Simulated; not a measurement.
# Pd2B: results and run times by method

The system is a crystal of composition Pd2B. A run at the r²SCAN level (12 atoms, 8×6×6 k mesh) needed 2.2 min, on 1 thread of an Arm Neoverse V2. Every run below took under ten minutes.

Cell: 12 atoms, space group Pbcn, edges of 4.795, 6.007 and 5.381 Å, angles of 90°, 12.92 Å³ per atom. Single points with forces and stress, run with an electronic-structure code. Settings: an 8×6×6 k mesh; no spin polarisation. Each one ran with 1 thread of an Arm Neoverse V2.
- PBE (plane waves to 420 eV with PAW; also bands on a path, DOS, populations and fields on a grid): 5.1 min; no gap, pressure 0.0 GPa, largest force 0.000 eV/Å
- r²SCAN (plane waves to 500 eV with PAW): 2.2 min; no gap, pressure −3.2 GPa, largest force 0.076 eV/Å

No ratio is drawn from the two times, since the runs differ in settings.

The r²SCAN run was launched with `dft run input.yaml --threads 1 --pin off --max-ram 2560MiB --backend cpu --events-out ev --progress --plain --runs-dir out`.

Each time is the wall time of a single run on a host shared with other jobs, which makes it rough. The times of the program are those of a development build of December 2026. The results hold for the settings shown, and need not be converged.
